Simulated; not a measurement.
# CH9GeNSi at 11 levels of theory: results, times and hardware

CH9GeNSi (SMILES C[SiH](N)[GeH3]) has 13 atoms, and is taken here as neutral and with spin multiplicity 1. A run at the CCSD(T)/def2-TZVPP level (278 basis functions) finished in 3.7 min, on 4 threads of an AMD EPYC 7B13 (Zen 3). Every run below took under five minutes.

Neighbour distances include: Ge–Si 2.39 Å, Si–N 1.73 Å, Si–C 1.87 Å, Ge–H 1.54 Å. Single points, computed with an electronic-structure code. Each one ran with 4 threads of an AMD EPYC 7B13 (Zen 3).

| Method | Basis | Energy (hartree) | Correlation energy (hartree) | HOMO–LUMO gap (eV) | Dipole (D) | Wall time | Notes |
| --- | --- | --- | --- | --- | --- | --- | --- |
| LDA | def2-TZVPP (278 functions) | −2459.65275 | – | 5.08 | – | 1.5 s |  |
| BLYP-D4 | def2-TZVPP (278 functions) | −2464.87002 | – | 5.10 | – | 2.2 s |  |
| B97M-V | def2-TZVPP (278 functions) | −2464.38998 | – | 5.65 | – | 8.0 s |  |
| r²SCAN-D4 | def2-TZVPP (278 functions) | −2464.76539 | – | 5.79 | 1.38 | 4.4 s | also forces |
| HSE06-D4 | def2-TZVPP (278 functions) | −2464.34933 | – | 6.39 | – | 3.9 s |  |
| PBE0-D4 | def2-TZVPP (278 functions) | −2464.36221 | – | 7.15 | – | 3.4 s |  |
| r²SCAN0-D4 | def2-TZVPP (278 functions) | −2464.73439 | – | 7.58 | – | 4.8 s |  |
| PBE-QIDH | def2-TZVPP (278 functions) | −2463.93083 | – | – | – | 6.5 s | 16 frozen orbitals |
| MP2 | def2-QZVPP (543 functions) | −2463.09006 | −1.08865 | – | – | 26 s | 16 frozen orbitals |
| RPA@PBE | def2-TZVPP (278 functions) | −2463.21634 | −1.33501 | – | – | 6.0 s | 16 frozen orbitals |
| CCSD(T) | def2-TZVPP (278 functions) | −2462.81321 | −0.86799 | – | – | 3.7 min | 16 frozen orbitals |

On like hardware and at like settings, PBE-QIDH/def2-TZVPP took about 4.3 times as long as LDA/def2-TZVPP, RPA@PBE/def2-TZVPP about 4.0 times and CCSD(T)/def2-TZVPP about 150 times. No ratio to LDA/def2-TZVPP is drawn for r²SCAN-D4/def2-TZVPP or MP2/def2-QZVPP, since the runs differ in settings.

The CCSD(T)/def2-TZVPP run was launched with `dft run in.yaml --threads 4 --pin off --events-out ev --progress --plain --max-ram 10444MiB`.

Each time is the wall time of a single run on a host shared with other jobs, which makes it rough. The times of the program are those of a development build of December 2026. Unless noted, its times include a search for a lower state from other starts. Results belong to these settings; their convergence is not shown here.
